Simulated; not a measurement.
# How long does CCSD(T) take for WH3O3F3?

WH3O3F3 (SMILES [OH][W]([OH])([OH])([F])([F])[F]) has 10 atoms, and is taken here as neutral and with spin multiplicity 3, which need not be its ground state. A run at the CCSD(T)/def2-SVP level (131 basis functions) finished in 8.4 min, on 2 threads of an Arm Neoverse V1. Every run below took under ten minutes.

Neighbour distances: W–F 1.87 to 1.89 Å, W–O 1.84 to 2.08 Å, O–H 0.96 to 0.97 Å. Single points, run with an electronic-structure code. Settings: unrestricted; core potential. Each run used 2 threads of an Arm Neoverse V1.

| Method | Basis | Energy (hartree) | Correlation energy (hartree) | Wall time | Notes |
| --- | --- | --- | --- | --- | --- |
| MP2 | def2-TZVPP (284 functions) | −593.33497 | −1.91710 | 3.9 min | 6 frozen orbitals |
| CCSD(T) | def2-SVP (131 functions) | −592.19910 | −1.48517 | 8.4 min | 6 frozen orbitals |

No ratio is drawn from the two times, since the runs differ in settings.

Another geometry was used too. Neighbour distances: W–F 1.79 to 1.93 Å, W–O 1.85 to 2.04 Å, O–H 0.99 to 1.05 Å. The geometry need not be a minimum. Single point, run with an electronic-structure code. Settings: def2-TZVP (244 functions); restricted open-shell; core potential. RPA@PBE0 (10 frozen orbitals) took 1.7 min on 4 threads of an Arm Neoverse V1. Result: energy −593.59081 hartree, correlation energy −2.31285 hartree.

The CCSD(T)/def2-SVP run was launched with `dft run input.yaml --threads 2 --pin off --max-ram 6090MiB --events-out events.jsonl --progress --plain --runs-dir runs`.

Each time is the wall time of a single run on a shared host, where other jobs can slow it. The times of the program are those of a development build of December 2026. Unless noted, its times include a search for a lower state from other starts. Results belong to these settings; their convergence is not shown here.
